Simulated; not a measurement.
# What r²SCAN and PBE0 cost for Si8H14

Si8H14 has 22 atoms, and is taken here as neutral and with spin multiplicity 3, which need not be its ground state. A geometry optimisation at the PBE0-D4/def2-SVP level (214 basis functions) finished in 2.7 min, on 4 threads of an Intel Xeon Platinum 8581C (Emerald Rapids).

Neighbour distances at the start: Si–Si 2.29 to 2.72 Å, Si–H 1.49 to 1.72 Å. Geometry optimisation, computed with an electronic-structure code. Settings: def2-SVP (214 functions); unrestricted; no search from other starts. PBE0-D4 took 2.7 min on 4 threads of an Intel Xeon Platinum 8581C (Emerald Rapids). Result: energy −2322.63083 hartree, dipole 0.36 D.

The geometry is the same as at the start above. Single point with forces, computed with an electronic-structure code. Settings: cc-pVDZ (214 functions); unrestricted; no search from other starts. r²SCAN-D4 took 17 s on 4 threads of an Intel Xeon Platinum 8581C (Emerald Rapids). Result: energy −2324.01571 hartree, dipole 0.86 D.

The PBE0-D4/def2-SVP run was launched with `dft run in.yaml --threads 4 --pin off --events-out ev --progress --plain --max-ram 6963MiB`.

Times are wall-clock times, each measured once on a shared host, where other jobs can slow it. The program was a development build of December 2026, and later builds may differ in speed. Results belong to these settings; their convergence is not shown here.
